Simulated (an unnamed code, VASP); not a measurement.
# The cost of calculations on Ga11Al5As16

The system is an interface cell of composition Ga11Al5As16. A run at the HSE06 level (32 atoms, 4×4×1 k mesh) took 39 s in the unnamed code, on one NVIDIA GB200 GPU and 8 threads of an Arm Neoverse V2.

Cell: 32 atoms, edges of 4.012, 4.012 and 45.175 Å, angles of 90°. Single point with forces, populations and analysis of states, computed with the unnamed code. Settings: plane waves to 420 eV with PAW; a 4×4×1 k mesh; no spin polarisation. HSE06 took 39 s on one NVIDIA GB200 GPU and 8 threads of an Arm Neoverse V2. Result: gap 1.65 eV, largest force 0.066 eV/Å.

Another structure of this composition: 32 atoms, edges of 4.012, 4.012 and 45.257 Å, angles of 90°. Single point with forces and stress, run with VASP 6.6.1. Settings: plane waves to 400 eV with PAW (Al, As, Ga_d); a 6×6×1 k mesh; no spin polarisation; PBEsol with 1 MPI rank on an AMD EPYC (Zen 5). Result: gap 0.70 eV, largest force 0.035 eV/Å.

The HSE06 run was launched with `dft run in.yaml --threads 8 --pin off --max-ram 118750MiB --runs-dir r --events-out ev --progress --plain --backend cuda --devices 0, --max-vram 170GiB`.

Each time is the wall time of a single run on a shared host, where other jobs can slow it. Other jobs may have used the GPU too. The unnamed code was a development build of December 2026, and later builds may differ in speed. Gaps lie between the cell's highest filled and lowest empty level on the k mesh. The results hold for the settings shown, and need not be converged.
